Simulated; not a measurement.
# The cost of calculations on CH4BrGeNSi

CH4BrGeNSi (SMILES N#C[SiH]([GeH3])Br) has 9 atoms, and is taken here as neutral and with spin multiplicity 1. A run at the CCSD(T)/def2-SVP level (130 basis functions) needed 26 s, on 2 threads of an Intel Xeon Platinum 8259CL (Cascade Lake). Every run below took under a minute.

Neighbour distances include: Si–Br 2.22 Å, Ge–Si 2.38 Å, Si–C 1.86 Å, C–N 1.16 Å. Single points, computed with an electronic-structure code. Each run used 2 threads of an Intel Xeon Platinum 8259CL (Cascade Lake).

| Method | Basis | Energy (hartree) | Correlation energy (hartree) | Wall time | Notes |
| --- | --- | --- | --- | --- | --- |
| MP2 | def2-TZVPP (256 functions) | −5032.44723 | −0.98832 | 12 s | 25 frozen orbitals |
| CCSD(T) | def2-SVP (130 functions) | −5031.55350 | −0.88983 | 26 s | 25 frozen orbitals |

No ratio is drawn from the two times, since the runs differ in settings.

Another geometry was used too. Neighbour distances include: Si–Br 2.23 Å, Ge–Si 2.33 Å, Si–C 1.87 Å, C–N 1.14 Å. Single point, run with an electronic-structure code. Settings: def2-SVP (130 functions); no search from other starts. r²SCAN-D4 took 2.6 s on 2 threads of an Intel Xeon Platinum 8259CL (Cascade Lake). Result: energy −5035.11544 hartree, HOMO–LUMO gap 5.46 eV.

The CCSD(T)/def2-SVP run was launched with `dft run input.yaml --threads 2 --pin off --max-ram 5220MiB --events-out events.jsonl --progress --plain --runs-dir runs`.

Times are wall-clock times, each measured once on a host shared with other jobs, which makes it rough. The times of the program are those of a development build of December 2026. Unless noted, its times include a search for a lower state from other starts. The results hold for the settings shown, and need not be converged.
